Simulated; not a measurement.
# Timings for CH3AlFN: BLYP, CCSD(T) and more

CH3AlFN (SMILES F[CH]1[NH][AlH]1) has 7 atoms, and is taken here as neutral and with spin multiplicity 1. A run at the CCSD(T)/def2-TZVPP level (177 basis functions) took 33 s, on 2 threads of an Intel Xeon Platinum 8259CL (Cascade Lake). Every run below took under a minute.

Neighbour distances include: Al–N 1.74 Å, Al–C 1.92 Å, C–F 1.40 Å, C–N 1.44 Å. Single points, computed with an electronic-structure code. Hardware for each run: 2 threads of an Intel Xeon Platinum 8259CL (Cascade Lake).

| Method | Basis | Energy (hartree) | Correlation energy (hartree) | HOMO–LUMO gap (eV) | Dipole (D) | Wall time | Notes |
| --- | --- | --- | --- | --- | --- | --- | --- |
| BLYP-D4 | def2-TZVPP (177 functions) | −436.95631 | – | 3.71 | – | 2.2 s |  |
| revPBE-D4 | def2-TZVPP (177 functions) | −436.88045 | – | 3.74 | – | 3.2 s |  |
| B97M-V | def2-TZVPP (177 functions) | −436.87736 | – | 4.13 | – | 11 s |  |
| r²SCAN-D4 | def2-TZVPP (177 functions) | −436.85867 | – | 4.24 | 2.42 | 4.7 s | also forces |
| HSE06-D4 | def2-TZVPP (177 functions) | −436.64652 | – | 4.91 | – | 3.1 s |  |
| PBE0-D4 | def2-TZVPP (177 functions) | −436.66160 | – | 5.68 | – | 3.0 s |  |
| r²SCANh-D4 | def2-TZVPP (177 functions) | −436.84476 | – | 4.95 | – | 4.9 s |  |
| B2PLYP | def2-TZVPP (177 functions) | −436.73204 | – | – | – | 4.9 s | 8 frozen orbitals |
| MP2 | def2-QZVPP (331 functions) | −436.22347 | −0.75411 | – | – | 15 s | 8 frozen orbitals |
| RPA@PBE | def2-TZVPP (177 functions) | −436.51132 | −1.10985 | – | – | 6.0 s | 8 frozen orbitals |
| CCSD(T) | def2-TZVPP (177 functions) | −436.19847 | −0.74525 | – | – | 33 s | 8 frozen orbitals |

With matching settings and hardware, B2PLYP/def2-TZVPP took about 2.2 times as long as BLYP-D4/def2-TZVPP, RPA@PBE/def2-TZVPP about 2.7 times and CCSD(T)/def2-TZVPP about 15 times. No ratio to BLYP-D4/def2-TZVPP is drawn for r²SCAN-D4/def2-TZVPP or MP2/def2-QZVPP, since the runs differ in settings.

The CCSD(T)/def2-TZVPP run was launched with `dft run in.yaml --threads 2 --pin off --events-out ev --progress --plain --max-ram 4352MiB`.

Times are wall-clock times, each measured once on a host shared with other jobs, which makes it rough. The times of the program are those of a development build of December 2026. Unless noted, its times include a search for a lower state from other starts. Results belong to these settings; their convergence is not shown here.
